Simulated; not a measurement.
# C4H4BrClO: results and run times by method

C4H4BrClO (SMILES CC(Cl)(Br)C=C=O) has 11 atoms, and is taken here as neutral and with spin multiplicity 1. A run at the r²SCAN-D4/def2-SVP level (140 basis functions) finished in 2.4 s, on 4 threads of an Arm Neoverse V1. Every run below took under ten seconds.

Neighbour distances include: C–Br 2.02 Å, C–Cl 1.80 Å, C–O 1.16 Å, C–C 1.30 to 1.51 Å. Single points, run with an electronic-structure code. Hardware for each run: 4 threads of an Arm Neoverse V1.
- r²SCAN-D4 (def2-SVP, 140 functions; no search from other starts): 2.4 s; energy −3263.59047 hartree
- HF (STO-3G, 56 functions): 0.28 s; energy −3224.96817 hartree

No cost ratio is given, since the runs differ in settings.

The r²SCAN-D4/def2-SVP run was launched with `dft run input.yaml --threads 4 --pin off --max-ram 7830MiB --events-out events.jsonl --progress --plain --runs-dir runs`.

Each time is the wall time of a single run on a shared host, where other jobs can slow it. The program was a development build of December 2026, and later builds may differ in speed. Unless noted, its times include a search for a lower state from other starts. Results belong to these settings; their convergence is not shown here.
